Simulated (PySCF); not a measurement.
# What PBE and HSE06 cost for CH3CaO

CH3CaO has 6 atoms, and is taken here with a charge of +1 and with spin multiplicity 1. A run at the HSE06/ma-def2-TZVP level (128 basis functions) took 6.0 s in PySCF, on 1 thread of an Arm Neoverse V1.

Neighbour distances: Ca–O 1.90 Å, C–O 1.40 Å, C–H 1.10 Å. Single points, computed with PySCF 2.14.0 (with in-house routines). Settings: ma-def2-TZVP (128 functions); density fitting. Each run used 1 thread of an Arm Neoverse V1.
- LDA: 4.5 s; energy −789.84255 hartree, HOMO–LUMO gap 3.27 eV
- PBE-D3(BJ): 4.9 s; energy −792.23619 hartree, HOMO–LUMO gap 3.04 eV
- HF: 0.64 s; energy −791.11702 hartree, HOMO–LUMO gap 9.99 eV
- CAM-B3LYP-D3(BJ): 2.4 s; energy −792.57077 hartree, HOMO–LUMO gap 6.86 eV
- HSE06: 6.0 s; energy −792.31093 hartree, HOMO–LUMO gap 4.24 eV
- ωB97X-D3(BJ): 2.5 s; energy −792.61756 hartree, HOMO–LUMO gap 8.89 eV

On like hardware and at like settings, HSE06 took about 1.2 times as long as PBE-D3(BJ). No ratio to PBE-D3(BJ) is drawn for CAM-B3LYP-D3(BJ) or ωB97X-D3(BJ), because of a very short run.

Each time is the wall time of a single run on a shared host, where other jobs can slow it. Results belong to these settings; their convergence is not shown here.
